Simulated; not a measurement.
# The cost of calculations on C2HF2Si

C2HF2Si has 6 atoms, and is taken here with a charge of −1 and with spin multiplicity 1. A run at the CCSD(T)/def2-SVP level (79 basis functions) needed 2.3 s, on 1 thread of an Arm Neoverse V2. Every run below took under ten seconds.

Neighbour distances: Si–F 1.64 Å, Si–C 1.75 Å, C–C 1.26 Å, Si–H 1.50 Å. Single points, computed with an electronic-structure code. Settings: def2-SVP (79 functions). Each run used 1 thread of an Arm Neoverse V2.

| Method | Energy (hartree) | Correlation energy (hartree) | Wall time | Notes |
| --- | --- | --- | --- | --- |
| PBE | −565.31542 | – | 1.1 s |  |
| SVWN5 | −562.62786 | – | 0.64 s |  |
| r²SCAN | −565.60179 | – | 2.8 s |  |
| HF | −563.88445 | – | 0.50 s |  |
| B3LYP | −565.77633 | – | 1.6 s |  |
| PBE0-D4 | −565.35253 | – | 1.6 s |  |
| ωB97M-V | −565.66700 | – | 7.8 s |  |
| B2PLYP | −565.40703 | – | 2.6 s | 9 frozen orbitals |
| MP2 | −564.58571 | −0.70127 | 0.68 s | 9 frozen orbitals |
| RPA@PBE | −564.90254 | −1.06419 | 2.2 s | 9 frozen orbitals |
| CCSD(T) | −564.62721 | −0.74276 | 2.3 s | 9 frozen orbitals |

At the same numerical settings on the same kind of machine, ωB97M-V took about 6.8 times as long as PBE, B2PLYP about 2.3 times and RPA@PBE about 1.9 times. No ratio to PBE is drawn for MP2 or CCSD(T), because of different settings or a very short run. MP2 gives 94 % of the correlation energy of CCSD(T).

The CCSD(T) run was launched with `dft run molecule.yaml --threads 1 --pin off --max-ram 3480MiB --events-out events.jsonl --progress --plain --runs-dir runs`.

Times are wall-clock times, each measured once on a shared host, where other jobs can slow it. The program was a development build of December 2026, and later builds may differ in speed. Unless noted, its times include a search for a lower state from other starts. The results hold for the settings shown, and need not be converged.
